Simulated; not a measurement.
The cost of calculations on Si2H9OF

Si2H9OF has 13 atoms, and is taken here as neutral and with spin multiplicity 1. A run at the CCSD(T)/def2-TZVPP level (272 basis functions) took 1.7 min, on 8 threads of an Arm Neoverse V2. Every run below took under five minutes.

Neighbour distances: Si–Si 2.34 Å, Si–H 1.48 to 1.50 Å, F–H 0.93 Å, O–H 0.96 Å. No bond of normal length joins Si2H6, H2O and HF, which come within 1.64 Å. The geometry need not be a minimum. Single points, run with an electronic-structure code. Each one ran with 8 threads of an Arm Neoverse V2.

Method     Basis                       Energy (hartree)  Correlation energy (hartree)  HOMO–LUMO gap (eV)  Wall time  Notes
BLYP-D4    def2-TZVPP (272 functions)  −759.52730        –                             –                   1.4 s
PBE-D4     def2-TZVPP (272 functions)  −759.06879        –                             –                   1.2 s
B97M-V     def2-TZVPP (272 functions)  −759.34575        –                             –                   6.0 s
r²SCAN-D4  def2-TZVPP (272 functions)  −759.41842        –                             –                   2.6 s
HF         STO-3G (37 functions)       −748.22997        –                             –                   0.10 s
B3LYP-D4   def2-TZVPP (272 functions)  −759.62598        –                             –                   1.6 s
PBE0-D4    def2-TZVPP (272 functions)  −759.13284        –                             8.11                1.9 s
ωB97M-V    def2-TZVPP (272 functions)  −759.43193        –                             –                   4.5 s
PBE-QIDH   def2-TZVPP (272 functions)  −758.93793        –                             –                   3.4 s      12 frozen orbitals
MP2        def2-QZVPP (524 functions)  −758.39534        −0.87311                      –                   15 s       12 frozen orbitals
RPA@PBE    def2-TZVPP (272 functions)  −758.81440        −1.37719                      –                   3.3 s      12 frozen orbitals
CCSD(T)    def2-TZVPP (272 functions)  −758.38391        −0.88800                      –                   1.7 min    12 frozen orbitals

With matching settings and hardware, PBE-QIDH/def2-TZVPP took about 2.7 times as long as PBE-D4/def2-TZVPP, RPA@PBE/def2-TZVPP about 2.6 times and CCSD(T)/def2-TZVPP about 83 times. No ratio to PBE-D4/def2-TZVPP is drawn for MP2/def2-QZVPP, since the runs differ in settings.

The CCSD(T)/def2-TZVPP run was launched with:
    dft run in.yaml --threads 8 --pin off --events-out ev --progress --plain --max-ram 19148MiB

Times are wall-clock times, each measured once on a shared host, where other jobs can slow it. The program was a development build of December 2026, and later builds may differ in speed. Unless noted, its times include a search for a lower state from other starts. The results hold for the settings shown, and need not be converged.
